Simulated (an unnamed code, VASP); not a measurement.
# BaTiP2: PBEsol and r²SCAN

The system is a crystal of composition BaTiP2. A relaxation of cell and atoms at the r²SCAN+rVV10 level (8 atoms, 12×12×2 k mesh) needed 64 s in the unnamed code, on 4 threads of an Arm Neoverse V1.

Starting cell: 8 atoms, space group P6_3/mmc, edges of 3.762, 3.762 and 14.013 Å, angles of 90°, 90° and 120°, 21.47 Å³ per atom. Relaxation of cell and atoms, run with the unnamed code. Further output: fields on a grid. Settings: plane waves to 500 eV with PAW; a 12×12×2 k mesh; no spin polarisation. r²SCAN+rVV10 took 64 s on 4 threads of an Arm Neoverse V1. Result: relaxed volume 22.29 Å³/atom, no gap.

The cell is the same as at the start above. Single point with forces and stress, run with VASP 6.6.1. Settings: plane waves to 500 eV with PAW (Ba_sv, P, Ti_sv); a 6×6×2 k mesh; no spin polarisation; PBEsol. Result: no gap, pressure 0.8 GPa, largest force 0.108 eV/Å.

The r²SCAN+rVV10 run was launched with `dft run input.yaml --threads 4 --pin off --max-ram 4608MiB --backend cpu --events-out ev --progress --plain --runs-dir out`.

Each time is the wall time of a single run on a host shared with other jobs, which makes it rough. The times of the unnamed code are those of a development build of December 2026. The results hold for the settings shown, and need not be converged.
